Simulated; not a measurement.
# CaInF3 at 2 levels of theory: results, times and hardware

The system is a crystal of composition CaInF3. A run at the r²SCAN level (5 atoms, 12×12×4 k mesh) took 13 s, on 1 thread of an Intel Xeon 6975P-C (Granite Rapids), building on an earlier run. Every run below took under a minute.

Cell: 5 atoms, space group P3m1, edges of 3.786, 3.786 and 7.150 Å, angles of 90°, 90° and 120°, 17.75 Å³ per atom. Single points, computed with an electronic-structure code. Settings: a 12×12×4 k mesh; no spin polarisation. Each run used 1 thread of an Intel Xeon 6975P-C (Granite Rapids).

| Method | Basis | Gap (eV) | Pressure (GPa) | Largest force (eV/Å) | Wall time | Notes |
| --- | --- | --- | --- | --- | --- | --- |
| PBE-D3(BJ) | PAW, 420 eV | 2.25 | 0.0 | 0.006 | 55 s | also forces, stress, bands on a path, DOS, Bader charges, populations and fields on a grid |
| r²SCAN | PAW, 500 eV | 2.44 | – | – | 13 s | started from an earlier run; also analysis of states |

No ratio is drawn from the two times, since the runs differ in settings.

The r²SCAN run was launched with `dft run input.yaml --threads 1 --pin off --max-ram 2560MiB --backend cpu --events-out ev --progress --plain --runs-dir out`.

Times are wall-clock times, each measured once on a shared host, where other jobs can slow it. The times of the program are those of a development build of December 2026. Gaps are read on the k mesh, which can miss the band edges. Results belong to these settings; their convergence is not shown here.
